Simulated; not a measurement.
# B27As26H at 3 levels of theory: results, times and hardware

The system is a supercell of composition B27As26H with a charge of −1 per cell. A run at the HSE06 level (54 atoms, 1×1×1 shifted k mesh) took 80 s, on one NVIDIA H100 GPU and 2 threads of an AMD EPYC 7R13 (Zen 3), building on an earlier run. Every run below took under five minutes.

Cell: 54 atoms, edges of 10.202 Å, angles of 60°, 13.90 Å³ per atom. Single points with forces, computed with an electronic-structure code. Settings: spin-polarised; total moment held. Each run used one NVIDIA H100 GPU and 2 threads of an AMD EPYC 7R13 (Zen 3).

| Method | Basis | k mesh | Gap (eV) | Largest force (eV/Å) | Net moment (μB) | Wall time | Notes |
| --- | --- | --- | --- | --- | --- | --- | --- |
| PBE | PAW (an earlier set), 420 eV | 2×2×2 shifted | 0.24 | 0.004 | 1.00 | 26 s | started from an earlier run; also populations, field gradients and analysis of states |
| r²SCAN | PAW (an earlier set), 500 eV | 2×2×2 shifted | 0.89 | 0.137 | 1.00 | 22 s |  |
| HSE06 | PAW (an earlier set), 420 eV | 1×1×1 shifted | – | 0.438 | – | 80 s | started from an earlier run; also populations, field gradients and analysis of states |

No ratio to PBE is drawn for r²SCAN or HSE06, since the runs differ in settings. At one k point in this cell, the results of HSE06 may be off.

Each time is the wall time of a single run on a host shared with other jobs, which makes it rough. Other jobs may have used the GPU too. The times of the program are those of a development build of December 2026. With spin, its times can include a search for a lower state. Gaps lie between the cell's highest filled and lowest empty level on the k mesh. The 1×1×1 mesh is coarse, and a denser one would cost more. The results hold for the settings shown, and need not be converged.
